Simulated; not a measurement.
# Si3NH6F: results and run times by method

Si3NH6F (SMILES F[Si]N([SiH3])[SiH3]) has 11 atoms, and is taken here as neutral and with spin multiplicity 3, which need not be its ground state. A run at the ωB97X-V/aug-pcseg-2 level (380 basis functions) finished in 46 s, on 4 threads of an Arm Neoverse V2.

Neighbour distances: Si–F 1.63 Å, Si–N 1.72 to 1.76 Å, Si–H 1.48 to 1.49 Å. Single point with forces, run with an electronic-structure code. Settings: aug-pcseg-2 (380 functions); unrestricted; scalar-relativistic. ωB97X-V took 46 s on 4 threads of an Arm Neoverse V2. Result: energy −1028.35484 hartree, dipole 1.28 D.

Another geometry was used too. Neighbour distances: Si–F 1.65 Å, Si–N 1.72 to 1.75 Å, Si–H 1.46 to 1.47 Å. Single point, run with an electronic-structure code. Settings: def2-SVP (112 functions); unrestricted; no search from other starts. r²SCAN-D4 took 2.9 s on 2 threads of an Intel Xeon Gold 6455B (Sapphire Rapids). Result: energy −1026.11236 hartree.

The ωB97X-V/aug-pcseg-2 run was launched with `dft run in.yaml --threads 4 --pin off --events-out ev --progress --plain --max-ram 10444MiB`.

Times are wall-clock times, each measured once on a host shared with other jobs, which makes it rough. The times of the program are those of a development build of December 2026. Unless noted, its times include a search for a lower state from other starts. The results hold for the settings shown, and need not be converged.
